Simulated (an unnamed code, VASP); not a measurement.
# GeSi23O48: results and run times by method

The system is a periodic cell of composition GeSi23O48. A run at the HSE06 level (72 atoms, 1×1×1 k mesh) took 17 s in the unnamed code, on one NVIDIA GB300 GPU and 8 threads of an Arm Neoverse V2.

Cell: 72 atoms, edges of 9.893, 9.911 and 10.892 Å, angles of 90°, 90° and 120°, 12.85 Å³ per atom. Single point with forces, populations and analysis of states, run with the unnamed code. Settings: plane waves to 420 eV with PAW; a 1×1×1 k mesh; no spin polarisation. HSE06 took 17 s on one NVIDIA GB300 GPU and 8 threads of an Arm Neoverse V2. Result: gap 7.46 eV, largest force 0.341 eV/Å.

The cell is the same as above. Single point with forces and stress, computed with VASP 6.6.1. Settings: plane waves to 600 eV with PAW (Ge_d, O, Si); a 1×1×1 shifted k mesh; no spin polarisation; PBEsol. Result: gap 5.99 eV, pressure 0.3 GPa, largest force 0.116 eV/Å.

Times are wall-clock times, each measured once on a host shared with other jobs, which makes it rough. Other jobs may have used the GPU too. The times of the unnamed code are those of a development build of December 2026. Gaps are read on the k mesh, which can miss the band edges. The 1×1×1 mesh is coarse, and a denser one would cost more. Results belong to these settings; their convergence is not shown here.
